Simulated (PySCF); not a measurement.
# How long does G₀W₀@PBE0 take for ZnHOF?

The system is ZnHOF in a periodic box. A run at the G₀W₀@PBE0 level (4 atoms, 1×1×1 k mesh) took 79 s in PySCF, on 2 threads of an Arm Neoverse N1, building on an earlier run. Every run below took under five minutes.

Cell: 4 atoms, edges of 13.000, 11.000 and 12.000 Å, angles of 90°. Single points, run with PySCF 2.14.0. Settings: Gaussian basis pob-tzvp-rev2 (all-electron); a 1×1×1 k mesh; no spin polarisation; integrals read from an earlier run. Each one ran with 2 threads of an Arm Neoverse N1.

| Method | Gap (eV) | Correlation energy (eV/atom) | Wall time | Notes |
| --- | --- | --- | --- | --- |
| RPA@PBE | – | −9.229 | 56 s | 7 frozen bands; time includes a second solve with a finite-size correction |
| G₀W₀@PBE0 | 13.22 | – | 79 s | 7 frozen bands |

No cost ratio is given, because of a start from an earlier run. The 13.22 eV of G₀W₀@PBE0 is a quasiparticle gap; its starting point has 8.27 eV.

The G₀W₀@PBE0 run was launched with `OMP_NUM_THREADS=2 python -u run.py > log`.

Each time is the wall time of a single run on a shared host, where other jobs can slow it. Gaps lie between the cell's highest filled and lowest empty level on the k mesh. Results belong to these settings; their convergence is not shown here.
